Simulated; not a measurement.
# Si15C15O: results and run times by method

The system is a supercell of composition Si15C15O with a charge of +2 per cell. A run at the HSE06 level (31 atoms, 1×1×1 shifted k mesh) needed 11 s, on 8 threads of an Arm Neoverse V2, building on an earlier run. Every run below took under a minute.

Cell: 31 atoms, edges of 7.586 Å, angles of 109.5°, 10.84 Å³ per atom. Single points with forces, computed with an electronic-structure code. Settings: a 1×1×1 shifted k mesh; no spin polarisation. Hardware for each run: 8 threads of an Arm Neoverse V2.
- PBE (plane waves to 550 eV with PAW (an earlier set)): 2.2 s; gap 1.06 eV, largest force 0.004 eV/Å
- r²SCAN (plane waves to 500 eV with PAW (an earlier set)): 3.2 s; gap 1.16 eV, largest force 0.179 eV/Å
- HSE06 (plane waves to 420 eV with PAW (an earlier set); started from an earlier run; also populations and analysis of states): 11 s; gap 1.72 eV, largest force 0.255 eV/Å

No ratio to PBE is drawn for r²SCAN or HSE06, since the runs differ in settings. At one k point in this cell, the results of HSE06 may be off.

The HSE06 run was launched with `dft run input.yaml --threads 8 --pin off --max-ram 19783MiB --backend cpu --events-out ev --progress --plain --runs-dir out`.

Times are wall-clock times, each measured once on a host shared with other jobs, which makes it rough. The times of the program are those of a development build of December 2026. Gaps lie between the cell's highest filled and lowest empty level on the k mesh. The 1×1×1 mesh is coarse, and a denser one would cost more. The results hold for the settings shown, and need not be converged.
